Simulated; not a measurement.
Timings for GeSiH3O2: PBE, MP2 and more

GeSiH3O2 has 7 atoms, and is taken here as neutral and with spin multiplicity 2. A run at the MP2/def2-SVP level (93 basis functions) needed 19 s, on 1 thread of an Intel Xeon Platinum 8259CL (Cascade Lake). Every run below took under a minute.

Neighbour distances: Ge–O 1.67 to 1.78 Å, Si–O 1.68 Å, Si–H 1.49 Å. Single points, computed with an electronic-structure code. Settings: def2-SVP (93 functions); unrestricted. Hardware for each run: 1 thread of an Intel Xeon Platinum 8259CL (Cascade Lake).

Method  Energy (hartree)  Correlation energy (hartree)  Wall time  Notes
PBE     −2517.65893       –                             5.1 s
r²SCAN  −2518.17379       –                             7.2 s
HF      −2515.30568       –                             18 s
B3LYP   −2518.34428       –                             8.4 s
MP2     −2515.94630       −0.64062                      19 s       16 frozen orbitals

No ratio to PBE is drawn for r²SCAN, B3LYP or MP2, because of different settings or searches for a lower state.

The MP2 run was launched with:
    dft run run.yaml --threads 1 --pin off --max-ram 3480MiB --events-out events.jsonl --progress --plain --runs-dir runs

Each time is the wall time of a single run on a shared host, where other jobs can slow it. The times of the program are those of a development build of December 2026. Unless noted, its times include a search for a lower state from other starts. The results hold for the settings shown, and need not be converged.
